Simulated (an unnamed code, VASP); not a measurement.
# What r²SCAN cost for Ti4Ag4

The system is an interface cell of composition Ti4Ag4. A relaxation of the atoms and part of the cell at the r²SCAN level (8 atoms, 12×12×2 k mesh) finished in 2.4 min in the unnamed code, on 2 threads of an Intel Xeon Platinum 8259CL (Cascade Lake).

Cell: 8 atoms, edges of 2.936, 2.936 and 28.533 Å, angles of 90°, 90° and 120°. Single point with forces and stress, computed with VASP 6.6.1. Settings: plane waves to 400 eV with PAW (Ag, Ti_sv); a 15×15×1 k mesh; no spin polarisation; PBE with 1 MPI rank on an AMD EPYC (Zen 5). Result: no gap, largest force 0.007 eV/Å.

Another structure of this composition, at the start: 8 atoms, edges of 2.904, 2.904 and 18.853 Å, angles of 90°, 90° and 120°. Relaxation of the atoms and part of the cell, run with the unnamed code. Further output: populations and fields on a grid. Settings: plane waves to 500 eV with PAW; a 12×12×2 k mesh; no spin polarisation. r²SCAN took 2.4 min on 2 threads of an Intel Xeon Platinum 8259CL (Cascade Lake). Result: no gap.

The r²SCAN run was launched with `dft run input.yaml --threads 2 --pin off --max-ram 5120MiB --backend cpu --events-out ev --progress --plain --runs-dir out`.

Each time is the wall time of a single run on a shared host, where other jobs can slow it. The times of the unnamed code are those of a development build of December 2026. The results hold for the settings shown, and need not be converged.
